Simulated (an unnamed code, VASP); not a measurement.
# What HSE06 cost for Ga10Al6P16

The system is an interface cell of composition Ga10Al6P16. A run at the HSE06 level (32 atoms, 4×4×1 k mesh) took 21 s in the unnamed code, on one NVIDIA GB200 GPU and 8 threads of an Arm Neoverse V2.

Cell: 32 atoms, edges of 3.868, 3.868 and 43.438 Å, angles of 90°. Single point with forces, populations and analysis of states, computed with the unnamed code. Settings: plane waves to 420 eV with PAW; a 4×4×1 k mesh; no spin polarisation. HSE06 took 21 s on one NVIDIA GB200 GPU and 8 threads of an Arm Neoverse V2. Result: gap 1.90 eV, largest force 0.085 eV/Å.

The cell is the same as above. Single point with forces and stress, run with VASP 6.6.1. Settings: plane waves to 400 eV with PAW (Al, Ga_d, P); a 6×6×1 k mesh; no spin polarisation; PBEsol. Result: gap 1.13 eV, largest force 0.016 eV/Å.

The HSE06 run was launched with `dft run in.yaml --threads 8 --pin off --max-ram 118750MiB --runs-dir r --events-out ev --progress --plain --backend cuda --devices 0, --max-vram 170GiB`.

Times are wall-clock times, each measured once on a shared host, where other jobs can slow it. Other jobs may have used the GPU too. The unnamed code was a development build of December 2026, and later builds may differ in speed. Gaps lie between the cell's highest filled and lowest empty level on the k mesh. Results belong to these settings; their convergence is not shown here.
